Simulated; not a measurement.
# Timings for TiW14: LDA, r²SCAN and more

The system is a supercell of composition TiW14. A run at the r²SCAN level (15 atoms, 3×3×3 k mesh) needed 13 s, on 8 threads of an Intel Xeon Platinum 8259CL (Cascade Lake). Every run below took under a minute.

Cell: 15 atoms, edges of 6.368 Å, angles of 90°, 17.22 Å³ per atom. Single points with forces, computed with an electronic-structure code. Settings: a 3×3×3 k mesh; no spin polarisation. Each one ran with 8 threads of an Intel Xeon Platinum 8259CL (Cascade Lake).
- LDA (plane waves to 420 eV with PAW (an earlier set)): 6.8 s; no gap, largest force 0.188 eV/Å
- PBEsol (plane waves to 420 eV with PAW (an earlier set)): 7.1 s; no gap, largest force 0.109 eV/Å
- r²SCAN (plane waves to 500 eV with PAW (an earlier set)): 13 s; no gap, largest force 0.144 eV/Å

No ratio to LDA is drawn for r²SCAN, since the runs differ in settings.

The r²SCAN run was launched with `dft run input.yaml --threads 8 --pin off --max-ram 18841MiB --backend cpu --events-out ev --progress --plain --runs-dir out`.

Each time is the wall time of a single run on a host shared with other jobs, which makes it rough. The program was a development build of December 2026, and later builds may differ in speed. The results hold for the settings shown, and need not be converged.
